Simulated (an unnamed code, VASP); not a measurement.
# BaCaF4: results and run times by method

The system is a crystal of composition BaCaF4. A run at the HSE06 level (6 atoms, 4×4×4 k mesh) needed 60 s in the unnamed code, on 4 threads of an Arm Neoverse V2.

Cell: 6 atoms, space group P4/mmm, edges of 4.071, 4.071 and 5.965 Å, angles of 90°, 16.47 Å³ per atom. Single points with forces, stress and bands on a path, run with the unnamed code. Settings: no spin polarisation. Each run used 4 threads of an Arm Neoverse V2.
- PBE (plane waves to 420 eV with PAW; 6×6×4 mesh): 3.5 s; gap 6.28 eV, pressure 2.2 GPa, largest force 0.068 eV/Å
- r²SCAN (plane waves to 500 eV with PAW; 6×6×4 mesh; also fields on a grid): 4.9 s; gap 6.78 eV, pressure 0.0 GPa, largest force 0.000 eV/Å
- HSE06 (plane waves to 420 eV with PAW; 4×4×4 mesh; also fields on a grid): 60 s; gap 8.21 eV, pressure 0.7 GPa, largest force 0.080 eV/Å
- PBE0 (plane waves to 420 eV with PAW; 4×4×4 mesh): 59 s; gap 8.98 eV, pressure 0.6 GPa, largest force 0.077 eV/Å

No ratio to PBE is drawn for r²SCAN, HSE06 or PBE0, since the runs differ in settings.

Starting cell: 6 atoms, space group P4/mmm, edges of 4.127, 4.127 and 6.001 Å, angles of 90°, 17.03 Å³ per atom. Relaxations of cell and atoms, run with VASP 6.6.1. Settings: plane waves to 600 eV with PAW (Ba_sv, Ca_sv, F); a 6×6×4 k mesh; no spin polarisation.
- PBEsol: relaxed volume 16.37 Å³/atom, gap 6.10 eV
- r²SCAN: relaxed volume 16.65 Å³/atom, gap 6.67 eV

The cell relaxes to 16.65 Å³ per atom with r²SCAN, against 16.37 with PBEsol.

The HSE06 run was launched with `dft run input.yaml --threads 4 --pin off --max-ram 6451MiB --backend cpu --events-out ev --progress --plain --runs-dir out`.

Times are wall-clock times, each measured once on a shared host, where other jobs can slow it. The unnamed code was a development build of December 2026, and later builds may differ in speed. Gaps are read on the k mesh, which can miss the band edges. Results belong to these settings; their convergence is not shown here.
